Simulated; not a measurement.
Si48C47H at 3 levels of theory: results, times and hardware

The system is a supercell of composition Si48C47H with a charge of −1 per cell. A run at the HSE06 level (96 atoms, 1×1×1 shifted k mesh) finished in 18 s, on one NVIDIA H100 GPU and 4 threads of an AMD EPYC 7R13 (Zen 3), building on an earlier run. Every run below took under a minute.

Cell: 96 atoms, edges of 10.718, 10.718 and 10.129 Å, angles of 90°, 90° and 120°, 10.50 Å³ per atom. Single points with forces, run with an electronic-structure code. Settings: no spin polarisation. Each one ran with one NVIDIA H100 GPU and 4 threads of an AMD EPYC 7R13 (Zen 3).

Method  Basis                         k mesh         Gap (eV)  Largest force (eV/Å)  Wall time  Notes
PBE     PAW (an earlier set), 420 eV  2×2×2 shifted  0.81      0.104                 6.0 s      started from an earlier run; also populations and analysis of states
r²SCAN  PAW (an earlier set), 500 eV  1×1×1 shifted  1.17      0.113                 2.0 s
HSE06   PAW (an earlier set), 420 eV  1×1×1 shifted  1.63      0.144                 18 s       started from an earlier run; also populations and analysis of states

No ratio to PBE is drawn for r²SCAN or HSE06, since the runs differ in settings.

Times are wall-clock times, each measured once on a host shared with other jobs, which makes it rough. Other jobs may have used the GPU too. The program was a development build of December 2026, and later builds may differ in speed. Gaps lie between the cell's highest filled and lowest empty level on the k mesh. The results hold for the settings shown, and need not be converged.
